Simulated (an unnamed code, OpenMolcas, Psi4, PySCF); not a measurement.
# The cost of calculations on CH4O2

CH4O2 (SMILES OCO) has 7 atoms, and is taken here as neutral and with spin multiplicity 1. A run at the CCSD(T)/def2-TZVPP level (149 basis functions) took 9.5 s in the unnamed code, on 4 threads of an Arm Neoverse V1.

Neighbour distances: C–O 1.40 Å, O–H 0.96 Å, C–H 1.09 to 1.10 Å. Single points, run with the unnamed code. Hardware for each run: 4 threads of an Arm Neoverse V1.

| Method | Basis | Energy (hartree) | Correlation energy (hartree) | HOMO–LUMO gap (eV) | Dipole (D) | Wall time | Notes |
| --- | --- | --- | --- | --- | --- | --- | --- |
| LDA | def2-TZVPP (149 functions) | −189.57821 | – | 6.50 | – | 0.40 s |  |
| revPBE-D4 | def2-TZVPP (149 functions) | −190.98313 | – | 6.42 | – | 0.65 s |  |
| B97M-V | def2-TZVPP (149 functions) | −190.98196 | – | 7.25 | – | 2.7 s |  |
| r²SCAN-D4 | def2-TZVPP (149 functions) | −190.93319 | – | 7.60 | 2.69 | 1.6 s | also forces |
| BHLYP-D4 | def2-TZVPP (149 functions) | −190.93374 | – | 11.36 | – | 0.85 s |  |
| HSE06-D4 | def2-TZVPP (149 functions) | −190.81747 | – | 8.31 | – | 0.90 s |  |
| PBE0-D4 | def2-TZVPP (149 functions) | −190.82669 | – | 9.09 | – | 0.75 s |  |
| B2PLYP | def2-TZVPP (149 functions) | −190.89841 | – | – | – | 1.3 s | 3 frozen orbitals |
| MP2 | def2-QZVPP (291 functions) | −190.71306 | −0.70998 | – | – | 4.4 s | 3 frozen orbitals |
| RPA@PBE | def2-TZVPP (149 functions) | −190.98933 | −1.02935 | – | – | 1.4 s | 3 frozen orbitals |
| CCSD(T) | def2-TZVPP (149 functions) | −190.69248 | −0.69870 | – | – | 9.5 s | 3 frozen orbitals |

With matching settings and hardware, B2PLYP/def2-TZVPP took about 0.49 times as long as B97M-V/def2-TZVPP, RPA@PBE/def2-TZVPP about 0.55 times and CCSD(T)/def2-TZVPP about 3.6 times. A ratio under one can come from fewer iterations or a quieter host. No ratio to B97M-V/def2-TZVPP is drawn for the other higher levels, because of different settings or a very short run.

Another geometry was used too. Neighbour distances: C–O 1.40 Å, O–H 0.96 Å, C–H 1.09 Å. Single points, computed with Psi4 1.11. Settings: aug-cc-pVDZ (105 functions).

| Method | Energy (hartree) | Correlation energy (hartree) | HOMO–LUMO gap (eV) | Dipole (D) | Hardware | Notes |
| --- | --- | --- | --- | --- | --- | --- |
| BLYP | −190.93431 | – | 5.84 | 0.12 | 1 thread, Intel Xeon 6975P-C (Granite Rapids) | also forces |
| r²SCAN | −190.88320 | – | 6.96 | 0.15 | 1 thread, Intel Xeon 6975P-C (Granite Rapids) | also forces |
| HF | −189.94542 | – | 13.67 | 0.08 | 1 thread, Intel Xeon Platinum 8259CL (Cascade Lake) | also forces |
| B3LYP | −190.98595 | – | 7.70 | 0.11 | 1 thread, Intel Xeon 6975P-C (Granite Rapids) | also forces |
| B2PLYP | −190.81747 | – | – | – | 1 thread, Intel Xeon Platinum 8175M (Skylake) | 3 frozen orbitals; density fitting for correlation |
| MP2 | −190.49923 | −0.55381 | – | – | 1 thread, Intel Xeon Platinum 8259CL (Cascade Lake) | 3 frozen orbitals |

Neighbour distances: C–O 1.40 Å, O–H 0.96 Å, C–H 1.09 to 1.10 Å. Single points, run with PySCF 2.14.0.

| Method | Basis | Energy (hartree) | Correlation energy (hartree) | HOMO–LUMO gap (eV) | Dipole (D) | Hardware | Notes |
| --- | --- | --- | --- | --- | --- | --- | --- |
| PBE | def2-TZVP (117 functions) | −190.81657 | – | 6.43 | 2.71 | 1 thread, Arm Neoverse V1 |  |
| r²SCAN | def2-TZVP (117 functions) | −190.92838 | – | 7.62 | 2.77 | 1 thread, Arm Neoverse V1 |  |
| B3LYP | def2-TZVP (117 functions) | −191.03328 | – | 8.41 | 2.80 | 1 thread, Arm Neoverse V1 |  |
| B2PLYP | def2-TZVP (117 functions) | −190.89042 | – | – | – | 1 thread, Arm Neoverse V2 | 3 frozen orbitals |
| MP2 | pcseg-2 (146 functions) | −190.63459 | −0.65017 | – | – | 1 thread, Intel Xeon 6975P-C (Granite Rapids) | 3 frozen orbitals |
| CCSD(T) | def2-TZVP (117 functions) | −190.67642 | −0.68663 | – | – | 1 thread, Arm Neoverse V1 | 3 frozen orbitals |

The geometry is the same as just above. Single points, run with OpenMolcas 26.06. Settings: def2-TZVP (117 functions). Hardware for each run: 1 thread of an Arm Neoverse V1.

| Method | Energy (hartree) | Correlation energy (hartree) | HOMO–LUMO gap (eV) | Dipole (D) | Notes |
| --- | --- | --- | --- | --- | --- |
| PBE | −190.81657 | – | 6.43 | 2.71 | also forces |
| r²SCAN | −190.92837 | – | 7.62 | 2.77 | also forces |
| HF | −189.98979 | – | 16.00 | 2.98 | also forces |
| B3LYP | −191.03328 | – | 8.41 | 2.80 | also forces |
| B2PLYP | −190.89042 | – | – | – | 3 frozen orbitals |
| MP2 | −190.63606 | −0.64627 | – | – | 3 frozen orbitals |
| CCSD(T) | −190.67642 | −0.68663 | – | – | 3 frozen orbitals; Cholesky decomposition |

The CCSD(T)/def2-TZVPP run was launched with `dft run in.yaml --threads 4 --pin off --events-out ev --progress --plain --max-ram 10444MiB`.

Each time is the wall time of a single run on a host shared with other jobs, which makes it rough. The times of the unnamed code are those of a development build of December 2026. Unless noted, its times include a search for a lower state from other starts. Results belong to these settings; their convergence is not shown here.
